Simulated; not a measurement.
# CH3ClMoO3 at 2 levels of theory: results, times and hardware

CH3ClMoO3 has 9 atoms, and is taken here as neutral and with spin multiplicity 1. A run at the r²SCAN-D4/def2-SVP level (120 basis functions) needed 2.6 s, on 2 threads of an Intel Xeon Platinum 8259CL (Cascade Lake). Every run below took under ten seconds.

Neighbour distances include: Mo–Cl 2.13 Å, Mo–O 1.66 to 1.71 Å, O–O 1.29 Å, C–O 1.39 Å. Single points, computed with an electronic-structure code. Each one ran with 2 threads of an Intel Xeon Platinum 8259CL (Cascade Lake).
- r²SCAN-D4 (def2-SVP, 120 functions; no search from other starts; core potential): 2.6 s; energy −793.43712 hartree, HOMO–LUMO gap 1.28 eV
- HF (STO-3G, 59 functions): 1.4 s; energy −4651.21215 hartree

No ratio is drawn from the two times, since the runs differ in settings.

The r²SCAN-D4/def2-SVP run was launched with `dft run input.yaml --threads 2 --pin off --max-ram 5220MiB --events-out events.jsonl --progress --plain --runs-dir runs`.

Times are wall-clock times, each measured once on a shared host, where other jobs can slow it. The program was a development build of December 2026, and later builds may differ in speed. Unless noted, its times include a search for a lower state from other starts. Results belong to these settings; their convergence is not shown here.
